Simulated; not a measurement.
# C3H2F4S at 2 levels of theory: results, times and hardware

C3H2F4S (SMILES FC(F)C(=S)C(F)F) has 10 atoms, and is taken here as neutral and with spin multiplicity 1. A run at the r²SCAN-D4/def2-SVP level (126 basis functions) finished in 2.1 s, on 2 threads of an Intel Xeon at 2.7 GHz. Every run below took under ten seconds.

Neighbour distances: C–S 1.61 Å, C–F 1.34 to 1.36 Å, C–C 1.51 to 1.52 Å, C–H 1.10 Å. Single points, computed with an electronic-structure code. Each run used 2 threads of an Intel Xeon at 2.7 GHz.

| Method | Basis | Energy (hartree) | Wall time | Notes |
| --- | --- | --- | --- | --- |
| r²SCAN-D4 | def2-SVP (126 functions) | −912.26876 | 2.1 s | no search from other starts |
| HF | STO-3G (46 functions) | −898.64748 | 0.39 s |  |

No ratio is drawn from the two times, since the runs differ in settings.

The r²SCAN-D4/def2-SVP run was launched with `dft run input.yaml --threads 2 --pin off --max-ram 4350MiB --events-out events.jsonl --progress --plain --runs-dir runs`.

Times are wall-clock times, each measured once on a shared host, where other jobs can slow it. The program was a development build of December 2026, and later builds may differ in speed. Unless noted, its times include a search for a lower state from other starts. The results hold for the settings shown, and need not be converged.
